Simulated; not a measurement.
How long does r²SCAN take for C2H7ClSi?

C2H7ClSi has 11 atoms, and is taken here as neutral and with spin multiplicity 1. A run at the r²SCAN-D4/def2-SVP level (99 basis functions) took 5.5 s, on 2 threads of an AMD EPYC (Zen 3). Every run below took under ten seconds.

Neighbour distances: Si–Cl 2.06 Å, C–C 1.32 Å, Si–H 1.48 Å, C–H 1.08 Å. No bond of normal length joins C2H4, SiHCl, H and H, which come within 0.78 Å. Single points, run with an electronic-structure code. Hardware for each run: 2 threads of an AMD EPYC (Zen 3).

Method     Basis                    Energy (hartree)  Wall time  Notes
r²SCAN-D4  def2-SVP (99 functions)  −829.62524        5.5 s      no search from other starts
HF         STO-3G (35 functions)    −818.94638        1.1 s

No ratio is drawn from the two times, since the runs differ in settings.

The r²SCAN-D4/def2-SVP run was launched with:
    dft run input.yaml --threads 2 --pin off --max-ram 4350MiB --events-out events.jsonl --progress --plain --runs-dir runs

Each time is the wall time of a single run on a shared host, where other jobs can slow it. The program was a development build of December 2026, and later builds may differ in speed. Unless noted, its times include a search for a lower state from other starts. Results belong to these settings; their convergence is not shown here.
